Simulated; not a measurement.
# What PBE and RPA@PBE cost for C8H22N2O2Ti

C8H22N2O2Ti has 35 atoms, and is taken here as neutral and with spin multiplicity 1. A run at the RPA@PBE/def2-SVP level (309 basis functions) finished in 21 s, on 4 threads of an AMD EPYC 7B13 (Zen 3), building on an earlier run. Every run below took under a minute.

Neighbour distances include: Ti–O 1.80 to 1.81 Å, Ti–N 1.89 to 1.90 Å, Ti–C 2.89 Å, C–O 1.40 Å. Single points, run with an electronic-structure code. Settings: no search from other starts. Each run used 4 threads of an AMD EPYC 7B13 (Zen 3).

| Method | Basis | Energy (hartree) | Correlation energy (hartree) | HOMO–LUMO gap (eV) | Wall time | Notes |
| --- | --- | --- | --- | --- | --- | --- |
| PBE-D4 | def2-SVP (309 functions) | −1426.21964 | – | 3.04 | 6.5 s | started from an earlier run |
| r²SCAN-D4 | def2-TZVP (549 functions) | −1427.54082 | – | 3.37 | 22 s | started from an earlier run |
| HF | 6-31G (179 functions) | −1422.60139 | – | 11.90 | 4.0 s |  |
| B3LYP-D4 | 6-31G (179 functions) | −1427.53735 | – | 4.77 | 7.0 s |  |
| PBE0-D4 | def2-SVP (309 functions) | −1426.28329 | – | 5.23 | 13 s | started from an earlier run |
| B2GP-PLYP | def2-mTZVP (337 functions) | −1426.77106 | – | – | 35 s | 17 frozen orbitals |
| MP2 | def2-SVP (309 functions) | −1424.55370 | −2.19725 | – | 15 s | 17 frozen orbitals; started from an earlier run |
| RPA@PBE | def2-SVP (309 functions) | −1425.73659 | −3.54577 | – | 21 s | 17 frozen orbitals; started from an earlier run |

On like hardware and at like settings, B3LYP-D4/6-31G took about 1.8 times as long as HF/6-31G. No ratio to HF/6-31G is drawn for the other higher levels, since the runs differ in settings.

The RPA@PBE/def2-SVP run was launched with `dft run in.yaml --threads 4 --pin off --events-out ev --progress --plain --max-ram 6963MiB`.

Times are wall-clock times, each measured once on a shared host, where other jobs can slow it. The program was a development build of December 2026, and later builds may differ in speed. The results hold for the settings shown, and need not be converged.
